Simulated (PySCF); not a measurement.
# C4H4BrCl2F: results and run times by method

C4H4BrCl2F (SMILES FC1CC1C(Cl)(Cl)Br) has 12 atoms, and is taken here as neutral and with spin multiplicity 1. A run at the PBE0/def2-SVP level (158 basis functions) finished in 6.7 s in PySCF, on 1 thread of an AMD EPYC 9R45 (Zen 5). Every run below took under a minute.

Neighbour distances include: C–Br 1.95 Å, C–Cl 1.79 Å, C–F 1.35 Å, C–C 1.49 to 1.51 Å. Single point, run with PySCF 2.14.0 (with in-house routines). Settings: def2-SVP (158 functions); density fitting; continuum solvent, benzene. PBE0 took 6.7 s on 1 thread of an AMD EPYC 9R45 (Zen 5). Result: energy −3747.51433 hartree, HOMO–LUMO gap 7.21 eV, dipole 3.05 D.

The geometry is the same as above. NMR calculation, computed with PySCF 2.14.0 (with in-house routines). Settings: pcSseg-1 (194 functions); density fitting; continuum solvent, benzene. KT3 took 13 s on 1 thread of an AMD EPYC 9R45 (Zen 5). Result: mean C shielding 117.9 ppm, mean H shielding 29.03 ppm, HOMO–LUMO gap 4.62 eV.

Each time is the wall time of a single run on a host shared with other jobs, which makes it rough. The results hold for the settings shown, and need not be converged.
